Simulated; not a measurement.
# Hf30PO64 at 2 levels of theory: results, times and hardware

The system is a supercell of composition Hf30PO64. A run at the r²SCAN level (95 atoms, 1×1×1 k mesh) needed 15 s, on one NVIDIA H100 GPU and 4 threads of an AMD EPYC 7R13 (Zen 3).

Cell: 95 atoms, edges of 10.323, 10.425 and 10.705 Å, angles of 90°, 99.7° and 90°, 11.96 Å³ per atom. Single points with forces, run with an electronic-structure code. Settings: a 1×1×1 k mesh; spin-polarised; total moment held. Hardware for each run: one NVIDIA H100 GPU and 4 threads of an AMD EPYC 7R13 (Zen 3).
- PBE (plane waves to 420 eV with PAW (an earlier set); started from an earlier run): 12 s; gap 0.13 eV, largest force 0.022 eV/Å, net moment 3.00 μB
- r²SCAN (plane waves to 500 eV with PAW (an earlier set)): 15 s; gap 0.15 eV, largest force 0.741 eV/Å, net moment 3.00 μB

No ratio is drawn from the two times, since the runs differ in settings.

Each time is the wall time of a single run on a shared host, where other jobs can slow it. Other jobs may have used the GPU too. The times of the program are those of a development build of December 2026. With spin, its times can include a search for a lower state. Gaps lie between the cell's highest filled and lowest empty level on the k mesh. The results hold for the settings shown, and need not be converged.
